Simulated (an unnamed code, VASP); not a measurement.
# How long does r²SCAN take for NaLiCl2?

The system is a crystal of composition NaLiCl2. A relaxation of cell and atoms at the r²SCAN+rVV10 level (8 atoms, 12×12×2 k mesh) finished in 30 s in the unnamed code, on 2 threads of an AMD EPYC 7R13 (Zen 3).

Starting cell: 8 atoms, space group P6_3/mmc, edges of 3.722, 3.722 and 12.807 Å, angles of 90°, 90° and 120°, 19.20 Å³ per atom. Relaxation of cell and atoms, run with the unnamed code. Settings: plane waves to 500 eV with PAW; a 12×12×2 k mesh; no spin polarisation. r²SCAN+rVV10 took 30 s on 2 threads of an AMD EPYC 7R13 (Zen 3). Result: relaxed volume 19.15 Å³/atom, gap 6.01 eV.

The cell is the same as at the start above. Single point with forces and stress, run with VASP 6.6.1. Settings: plane waves to 750 eV with PAW (Cl, Li_sv, Na_pv); a 6×6×2 k mesh; no spin polarisation; PBEsol. Result: gap 5.14 eV, pressure 0.0 GPa, largest force 0.010 eV/Å.

The r²SCAN+rVV10 run was launched with `dft run input.yaml --threads 2 --pin off --max-ram 20275MiB --backend cpu --events-out ev --progress --plain --runs-dir out`.

Times are wall-clock times, each measured once on a shared host, where other jobs can slow it. The unnamed code was a development build of December 2026, and later builds may differ in speed. Gaps are read on the k mesh, which can miss the band edges. The results hold for the settings shown, and need not be converged.
